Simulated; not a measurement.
# KH2 at 11 levels of theory: results, times and hardware

KH2 has 3 atoms, and is taken here with a charge of −1 and with spin multiplicity 1. A run at the CCSD(T)/def2-TZVPPD level (70 basis functions) finished in 0.35 s, on 4 threads of an Arm Neoverse V2, building on an earlier run. Every run below took under ten seconds.

Neighbour distances: K–H 2.52 Å. Single points, computed with an electronic-structure code. Settings: no search from other starts. Hardware for each run: 4 threads of an Arm Neoverse V2.

| Method | Basis | Energy (hartree) | Correlation energy (hartree) | HOMO–LUMO gap (eV) | Wall time | Notes |
| --- | --- | --- | --- | --- | --- | --- |
| PBE-D4 | def2-TZVPD (54 functions) | −600.84436 | – | 2.02 | 0.30 s | started from an earlier run; also forces |
| revPBE-D4 | def2-TZVPD (54 functions) | −600.97797 | – | 1.97 | 0.25 s | started from an earlier run |
| r²SCAN-D4 | def2-TZVPD (54 functions) | −601.02474 | – | 2.58 | 0.65 s | started from an earlier run |
| HF | STO-3G (15 functions) | −593.91164 | – | 11.58 | 0.05 s |  |
| BHLYP-D4 | def2-TZVPD (54 functions) | −601.07404 | – | 4.33 | 0.30 s | started from an earlier run |
| CAM-B3LYP-D4 | def2-TZVPD (54 functions) | −601.09495 | – | 4.77 | 0.35 s | started from an earlier run |
| ωB97M-V | def2-TZVPD (54 functions) | −601.03058 | – | 5.56 | 1.1 s | started from an earlier run |
| B2PLYP | def2-TZVPD (54 functions) | −600.90640 | – | – | 0.40 s | 5 frozen orbitals; started from an earlier run |
| MP2 | def2-TZVPD (54 functions) | −600.43914 | −0.20590 | – | 0.15 s | 5 frozen orbitals; started from an earlier run |
| RPA@PBE | def2-TZVPD (54 functions) | −600.58906 | −0.36494 | – | 0.40 s | 5 frozen orbitals; started from an earlier run |
| CCSD(T) | def2-TZVPPD (70 functions) | −600.47751 | −0.24386 | – | 0.35 s | 5 frozen orbitals; started from an earlier run |

No ratio to PBE-D4/def2-TZVPD is drawn for the higher levels, since the runs differ in settings. The highest filled level lies above zero in at least one run, where the extra charge is then held only by the finite basis.

The CCSD(T)/def2-TZVPPD run was launched with `dft run in.yaml --threads 4 --pin off --events-out ev --progress --plain --max-ram 3916MiB`.

Times are wall-clock times, each measured once on a host shared with other jobs, which makes it rough. The program was a development build of December 2026, and later builds may differ in speed. Results belong to these settings; their convergence is not shown here.
